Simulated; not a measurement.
# The cost of calculations on InGaBHO

InGaBHO has 5 atoms, and is taken here as neutral and with spin multiplicity 1. A run at the r²SCAN-D4/def2-SVP level (91 basis functions) took 1.7 s, on 1 thread of an Intel Xeon 6975P-C (Granite Rapids). Every run below took under ten seconds.

Neighbour distances: In–B 2.68 Å, Ga–O 1.99 Å, B–O 1.23 Å. No bond of normal length joins InGaBO and H, which come within 2.38 Å. Single points, run with an electronic-structure code. Each run used 1 thread of an Intel Xeon 6975P-C (Granite Rapids).

| Method | Basis | Energy (hartree) | HOMO–LUMO gap (eV) | Wall time | Notes |
| --- | --- | --- | --- | --- | --- |
| r²SCAN-D4 | def2-SVP (91 functions) | −2215.36170 | 2.65 | 1.7 s | no search from other starts; core potential |
| HF | STO-3G (56 functions) | −7682.40694 | – | 3.9 s |  |

No ratio is drawn from the two times, since the runs differ in settings.

The r²SCAN-D4/def2-SVP run was launched with `dft run input.yaml --threads 1 --pin off --max-ram 2610MiB --events-out events.jsonl --progress --plain --runs-dir runs`.

Each time is the wall time of a single run on a shared host, where other jobs can slow it. The times of the program are those of a development build of December 2026. Unless noted, its times include a search for a lower state from other starts. Results belong to these settings; their convergence is not shown here.
